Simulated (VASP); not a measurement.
# How long does r²SCAN take for Nb2CN?

The system is a slab of composition Nb2CN. A run at the r²SCAN-D3(BJ) level (4 atoms, 9×9×1 k mesh) needed 25 min in VASP, with 1 MPI rank on an Intel Xeon.

Cell: 4 atoms, edges of 3.115, 3.115 and 17.764 Å, angles of 90°, 90° and 120°. Single points with forces, stress and populations, run with VASP 6.6.1. Settings: a 9×9×1 k mesh; spin-polarised.

| Method | Basis | Gap (eV) | Largest force (eV/Å) | Net moment (μB) | Wall time | Hardware | Notes |
| --- | --- | --- | --- | --- | --- | --- | --- |
| PBE-D3(BJ) | PAW (C, N, Nb_sv), 520 eV | none | 3.383 | 0.91 | 5.6 min | 1 MPI rank, AMD EPYC (Zen 5) |  |
| r²SCAN-D3(BJ) | PAW (C, N, Nb_sv), 580 eV | none | 3.536 | 1.04 | 25 min | 1 MPI rank, Intel Xeon | also fields on a grid |

No ratio is drawn from the two times, since the runs differ in hardware and settings. The forces show that the atoms are well away from equilibrium. The time of r²SCAN-D3(BJ) includes a first step with PBE, which took 9.0 min.

Each step of the r²SCAN-D3(BJ) run was launched with `mpirun -np 1 vasp_std > vasp.out`.

Times are wall-clock times, each measured once on a host shared with other jobs, which makes it rough. The results hold for the settings shown, and need not be converged.
